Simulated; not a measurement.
# The cost of calculations on C2H4ClFO

C2H4ClFO has 9 atoms, and is taken here with a charge of +1 and with spin multiplicity 2. A run at the RPA@HF/def2-TZVP level (185 basis functions) finished in 20 s, on 4 threads of an Intel Xeon Platinum 8581C (Emerald Rapids).

Neighbour distances include: C–Cl 1.92 Å, C–F 1.32 Å, C–O 1.35 Å, C–C 1.54 Å. The geometry need not be a minimum. Single point, run with an electronic-structure code. Settings: def2-TZVP (185 functions); restricted open-shell; scalar-relativistic. RPA@HF (9 frozen orbitals) took 20 s on 4 threads of an Intel Xeon Platinum 8581C (Emerald Rapids). Result: energy −714.09629 hartree, correlation energy −1.13739 hartree.

Another geometry was used too. Neighbour distances include: C–Cl 1.80 Å, C–F 1.37 Å, C–O 1.35 Å, C–C 1.48 Å. The geometry need not be a minimum. Single point, computed with an electronic-structure code. Settings: def2-mTZVPP (133 functions); restricted open-shell. r²SCAN0 took 10 s on 4 threads of an Intel Xeon Platinum 8581C (Emerald Rapids). Result: energy −713.37716 hartree.

The RPA@HF/def2-TZVP run was launched with `dft run in.yaml --threads 4 --pin off --events-out ev --progress --plain --max-ram 10444MiB`.

Each time is the wall time of a single run on a shared host, where other jobs can slow it. The program was a development build of December 2026, and later builds may differ in speed. Unless noted, its times include a search for a lower state from other starts. The results hold for the settings shown, and need not be converged.
